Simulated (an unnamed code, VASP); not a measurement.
# Mg2Ge at 9 levels of theory: results, times and hardware

The system is a crystal of composition Mg2Ge. A run at the G₀W₀@PBE level (3 atoms, 4×4×4 k mesh) needed 8.3 s in the unnamed code, on one NVIDIA H100 GPU and 2 threads of an AMD EPYC 7R13 (Zen 3).

Cell: 3 atoms, space group Fm-3m, edges of 4.510 Å, angles of 60°, 21.62 Å³ per atom. Single points, run with the unnamed code. Settings: no spin polarisation.

| Method | Basis | k mesh | Gap (eV) | Pressure (GPa) | Wall time | Hardware | Notes |
| --- | --- | --- | --- | --- | --- | --- | --- |
| PBE | PAW, 420 eV | 6×6×6 | 0.14 | 1.0 | 1.5 s | 1 thread, Intel Xeon 6975P-C (Granite Rapids) | also forces and stress |
| r²SCAN | PAW, 500 eV | 6×6×6 | 0.44 | −0.3 | 4.1 s | 1 thread, Arm Neoverse V2 | also forces and stress |
| HF | PAW, 420 eV | 4×4×4 | 4.97 | 3.0 | 13 s | 2 threads, Arm Neoverse V1 | also forces and stress |
| B3LYP | PAW, 420 eV | 4×4×4 | 1.25 | 0.7 | 11 s | 2 threads, Arm Neoverse V1 | also forces, stress and fields on a grid |
| HSE06 | PAW, 420 eV | 4×4×4 | 0.52 | 0.0 | 1.9 min | 2 threads, Arm Neoverse V1 | also forces, stress and bands on a path |
| PBE0 | PAW, 420 eV | 4×4×4 | 1.15 | −0.1 | 17 s | 2 threads, Intel Xeon Platinum 8259CL (Cascade Lake) | also forces and stress |
| G₀W₀@HSE06 | PAW, 420 eV | 4×4×4 | 0.64 | – | 16 s | 1 × NVIDIA H100 + 2 threads, AMD EPYC 7R13 (Zen 3) | 193 empty bands; screening to 120 eV; contour deformation |
| G₀W₀@PBE | PAW, 420 eV | 4×4×4 | 0.53 | – | 8.3 s | 1 × NVIDIA H100 + 2 threads, AMD EPYC 7R13 (Zen 3) | 480 empty bands; screening to 220 eV; contour deformation |

No ratio to PBE is drawn for the higher levels, since the runs differ in hardware and settings. The 0.64 eV of G₀W₀@HSE06 is a quasiparticle gap; its starting point has 0.52 eV.

The starting cell is the same as above. Relaxations of cell and atoms, run with the unnamed code. Settings: no spin polarisation.

| Method | Basis | k mesh | Relaxed volume (Å³/atom) | Gap (eV) | Wall time | Hardware | Notes |
| --- | --- | --- | --- | --- | --- | --- | --- |
| PBE | PAW, 420 eV | 7×7×7 | 22.05 | 0.30 | 4.6 s | 1 thread, Intel Xeon at 2.3 GHz |  |
| r²SCAN | PAW, 500 eV | 8×8×8 | 21.47 | 0.44 | 5.5 s | 2 threads, Intel Xeon 6975P-C (Granite Rapids) | also fields on a grid |
| PBE0 | PAW, 420 eV | 4×4×4 | 21.56 | 1.15 | 13 s | 2 threads, AMD EPYC 9R45 (Zen 5) |  |

No ratio to PBE is drawn for r²SCAN or PBE0, since the runs differ in hardware and settings.

The cell is the same as at the start above. Single points, run with VASP 6.6.1. Settings: no spin polarisation.

| Method | Basis | k mesh | Gap (eV) | Pressure (GPa) | Hardware | Notes |
| --- | --- | --- | --- | --- | --- | --- |
| PBE | PAW (Ge_d, Mg), 520 eV | 6×6×6 | 0.14 | 0.8 | 1 MPI rank, Intel Xeon Platinum 8488C (Sapphire Rapids) |  |
| r²SCAN | PAW (Ge_d, Mg), 660 eV | 8×8×8 | 0.44 | −0.6 | 1 MPI rank, Intel Xeon Platinum 8259CL (Cascade Lake) |  |
| HF | PAW (Ge_d, Mg), 520 eV | 4×4×4 | 5.09 | 2.6 | 1 MPI rank, AMD EPYC 9R14 (Zen 4) | also fields on a grid |
| B3LYP | PAW (Ge_d, Mg), 520 eV | 6×6×6 | 1.24 | 0.7 | 1 × NVIDIA H100 + 1 MPI rank, Intel Xeon Platinum 8481C (Sapphire Rapids) |  |
| G₀W₀@LDA | PAW (Ge_d_GW, Mg_GW), 500 eV | 4×4×4 | 0.51 | – | 4 MPI ranks, Intel Xeon 6975P-C (Granite Rapids) | 279 bands; screening to 150 eV; PRECFOCK = Fast |

From PBE to B3LYP the gap goes from 0.14 to 1.24 eV. The 0.51 eV of G₀W₀@LDA is a quasiparticle gap; its starting point has 0.09 eV.

Each step of the G₀W₀@LDA run was launched with `mpirun -np 4 vasp_std > vasp.out`.

Each time is the wall time of a single run on a shared host, where other jobs can slow it. Other jobs may have used the GPU too. The times of the unnamed code are those of a development build of December 2026. Gaps are read on the k mesh, which can miss the band edges. The results hold for the settings shown, and need not be converged.
